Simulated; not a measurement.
How long does r²SCAN take for Pb4SnS5?

The system is a crystal of composition Pb4SnS5. A relaxation of cell and atoms at the r²SCAN+rVV10 level (10 atoms, 6×6×6 k mesh) needed 89 s, on 4 threads of an Arm Neoverse V1. Every run below took under five minutes.

Starting cell: 10 atoms, space group R-3m, edges of 17.102 Å, angles of 13.9°, 25.27 Å³ per atom. Relaxation of cell and atoms, computed with an electronic-structure code. Settings: plane waves to 500 eV with PAW; a 6×6×6 k mesh; no spin polarisation. r²SCAN+rVV10 took 89 s on 4 threads of an Arm Neoverse V1. Result: relaxed volume 25.83 Å³/atom, gap 0.31 eV.

Starting cell: 10 atoms, space group R-3m, edges of 17.227 Å, angles of 14.2°, 26.64 Å³ per atom. Relaxation of cell and atoms, computed with an electronic-structure code. Further output: fields on a grid. Settings: plane waves to 420 eV with PAW; a 6×6×6 k mesh; no spin polarisation. PBEsol took 48 s on 4 threads of an Arm Neoverse V1. Result: relaxed volume 25.27 Å³/atom, no gap.

The r²SCAN+rVV10 run was launched with:
    dft run input.yaml --threads 4 --pin off --max-ram 4608MiB --backend cpu --events-out ev --progress --plain --runs-dir out

Times are wall-clock times, each measured once on a shared host, where other jobs can slow it. The times of the program are those of a development build of December 2026. Gaps are read on the k mesh, which can miss the band edges. Results belong to these settings; their convergence is not shown here.
